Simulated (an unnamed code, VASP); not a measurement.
How long does r²SCAN take for Cs3ScCl6?

The system is a crystal of composition Cs3ScCl6. A relaxation of cell and atoms at the r²SCAN+rVV10 level (10 atoms, 4×4×4 k mesh) took 94 s in the unnamed code, on 4 threads of an Intel Xeon Platinum 8488C (Sapphire Rapids).

Starting cell: 10 atoms, space group R-3, edges of 7.729 Å, angles of 63.9°, 35.46 Å³ per atom. Relaxation of cell and atoms, run with the unnamed code. Settings: plane waves to 500 eV with PAW; a 4×4×4 k mesh; no spin polarisation. r²SCAN+rVV10 took 94 s on 4 threads of an Intel Xeon Platinum 8488C (Sapphire Rapids). Result: relaxed volume 35.15 Å³/atom, gap 4.61 eV.

The cell is the same as at the start above. Single point with forces and stress, computed with VASP 6.6.1. Settings: plane waves to 500 eV with PAW (Cl, Cs_sv, Sc_sv); a 4×4×4 k mesh; no spin polarisation; PBEsol. Result: gap 4.14 eV, pressure 0.0 GPa, largest force 0.015 eV/Å.

The r²SCAN+rVV10 run was launched with:
    dft run input.yaml --threads 4 --pin off --max-ram 4608MiB --backend cpu --events-out ev --progress --plain --runs-dir out

Times are wall-clock times, each measured once on a shared host, where other jobs can slow it. The times of the unnamed code are those of a development build of December 2026. Gaps are read on the k mesh, which can miss the band edges. Results belong to these settings; their convergence is not shown here.
